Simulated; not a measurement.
# What PBE and HSE06 cost for Ca31NbO32

The system is a supercell of composition Ca31NbO32 with a charge of +3 per cell. A run at the HSE06 level (64 atoms, 1×1×1 shifted k mesh) needed 14 s, on one NVIDIA GB200 GPU and 8 threads of an Arm Neoverse V2. Every run below took under a minute.

Cell: 64 atoms, edges of 9.535 Å, angles of 90°, 13.55 Å³ per atom. Single points with forces, populations and analysis of states, computed with an electronic-structure code. Settings: a 1×1×1 shifted k mesh; no spin polarisation; symmetry off.

| Method | Basis | Gap (eV) | Largest force (eV/Å) | Wall time | Hardware |
| --- | --- | --- | --- | --- | --- |
| PBE | PAW, 420 eV | 3.24 | 0.166 | 3.5 s | 1 × NVIDIA H100 + 2 threads, AMD EPYC 7R13 (Zen 3) |
| r²SCAN | PAW, 500 eV | 3.57 | 0.021 | 6.8 s | 1 × NVIDIA H100 + 2 threads, AMD EPYC 7R13 (Zen 3) |
| HSE06 | PAW, 420 eV | 4.66 | 0.308 | 14 s | 1 × NVIDIA GB200 + 8 threads, Arm Neoverse V2 |

No ratio to PBE is drawn for r²SCAN or HSE06, since the runs differ in hardware or settings. From PBE to HSE06 the gap goes from 3.24 to 4.66 eV.

The HSE06 run was launched with `dft run in.yaml --threads 8 --pin off --max-ram 118750MiB --runs-dir r --events-out ev --progress --plain --backend cuda --devices 0, --max-vram 170GiB`.

Each time is the wall time of a single run on a shared host, where other jobs can slow it. Other jobs may have used the GPU too. The program was a development build of December 2026, and later builds may differ in speed. Gaps lie between the cell's highest filled and lowest empty level on the k mesh. Results belong to these settings; their convergence is not shown here.
